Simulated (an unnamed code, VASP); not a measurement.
# How long does r²SCAN take for GaSb5P?

The system is a crystal of composition GaSb5P. A run at the r²SCAN level (7 atoms, 4×6×6 k mesh) took 8.5 min in VASP, with 1 MPI rank on an AMD EPYC (Zen 5).

Starting cell: 7 atoms, space group Amm2, edges of 8.821, 4.709 and 4.709 Å, angles of 111.1°, 90° and 90°, 26.07 Å³ per atom. Relaxation of cell and atoms, run with the unnamed code. Settings: plane waves to 420 eV with PAW; a 2×4×4 k mesh; no spin polarisation; PBE. Result: relaxed volume 27.62 Å³/atom, no gap.

Another cell: 7 atoms, space group Amm2, edges of 7.433, 5.261 and 5.261 Å, angles of 108.6°, 90° and 90°, 27.86 Å³ per atom. Single point with forces and stress, run with VASP 6.6.1. Settings: plane waves to 550 eV with PAW (Ga_d, P, Sb); a 4×6×6 k mesh; no spin polarisation. r²SCAN took 8.5 min with 1 MPI rank on an AMD EPYC (Zen 5). Result: no gap, pressure −1.2 GPa, largest force 0.208 eV/Å.

The time of r²SCAN includes a first step with PBE, which took 2.0 min.

Each step of the r²SCAN run was launched with `mpirun -np 1 vasp_std > vasp.out`.

Times are wall-clock times, each measured once on a host shared with other jobs, which makes it rough. The unnamed code was a development build of December 2026. The results hold for the settings shown, and need not be converged.
